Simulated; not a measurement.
# How long does CCSD(T) take for Si2OClF2?

Si2OClF2 (SMILES F[Si](F)O[Si]Cl) has 6 atoms, and is taken here as neutral and with spin multiplicity 2. A run at the CCSD(T)/def2-SVP level (96 basis functions) took 20 s, on 2 threads of an Intel Xeon Platinum 8488C (Sapphire Rapids).

Neighbour distances: Si–Cl 2.13 Å, Si–F 1.61 Å, Si–O 1.66 Å. Single points, run with an electronic-structure code. Settings: unrestricted. Hardware for each run: 2 threads of an Intel Xeon Platinum 8488C (Sapphire Rapids).

| Method | Basis | Energy (hartree) | Correlation energy (hartree) | Wall time | Notes |
| --- | --- | --- | --- | --- | --- |
| MP2 | def2-TZVPP (219 functions) | −1312.58805 | −1.09787 | 35 s | 18 frozen orbitals |
| CCSD(T) | def2-SVP (96 functions) | −1311.62249 | −0.87139 | 20 s | 18 frozen orbitals |

No ratio is drawn from the two times, since the runs differ in settings.

Another geometry was used too. Neighbour distances: Si–Cl 2.04 Å, Si–F 1.60 Å, Si–O 1.61 to 1.63 Å. Single point, run with an electronic-structure code. Settings: def2-SVP (96 functions); unrestricted; no search from other starts. r²SCAN-D4 took 2.8 s on 2 threads of an Intel Xeon Platinum 8488C (Sapphire Rapids). Result: energy −1313.52805 hartree.

The CCSD(T)/def2-SVP run was launched with `dft run input.yaml --threads 2 --pin off --max-ram 4350MiB --events-out events.jsonl --progress --plain --runs-dir runs`.

Each time is the wall time of a single run on a shared host, where other jobs can slow it. The times of the program are those of a development build of December 2026. Unless noted, its times include a search for a lower state from other starts. The results hold for the settings shown, and need not be converged.
